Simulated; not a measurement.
# Timings for TiSn3O8: PBEsol and HSE06

The system is a periodic cell of composition TiSn3O8. A run at the HSE06 level (72 atoms, 1×1×1 shifted k mesh) needed 43 s, on one NVIDIA H100 GPU and 4 threads of an AMD EPYC 7R13 (Zen 3). Every run below took under a minute.

Cell: 72 atoms, space group P1, edges of 9.448, 9.459 and 9.454 Å, angles of 90°, 11.73 Å³ per atom. Single point with forces, populations and analysis of states, computed with an electronic-structure code. Settings: plane waves to 420 eV with PAW; a 1×1×1 shifted k mesh; no spin polarisation; symmetry off. HSE06 took 43 s on one NVIDIA H100 GPU and 4 threads of an AMD EPYC 7R13 (Zen 3). Result: gap 4.24 eV, largest force 0.176 eV/Å.

Starting cell: 72 atoms, space group P1, edges of 9.449, 9.449 and 9.431 Å, angles of 90°, 11.70 Å³ per atom. Relaxation of the atoms and part of the cell, computed with an electronic-structure code. Further output: populations and fields on a grid. Settings: plane waves to 420 eV with PAW; a 1×1×1 shifted k mesh; no spin polarisation; symmetry off. PBEsol took 25 s on one NVIDIA H100 GPU and 4 threads of an AMD EPYC 7R13 (Zen 3). Result: relaxed volume 11.73 Å³/atom, gap 2.43 eV.

The HSE06 run was launched with `dft run in.yaml --threads 4 --pin off --max-ram 61750MiB --runs-dir r --events-out ev --progress --plain --backend cuda --devices 0, --max-vram 37GiB`.

Each time is the wall time of a single run on a host shared with other jobs, which makes it rough. Other jobs may have used the GPU too. The program was a development build of December 2026, and later builds may differ in speed. Gaps are read on the k mesh, which can miss the band edges. Results belong to these settings; their convergence is not shown here.
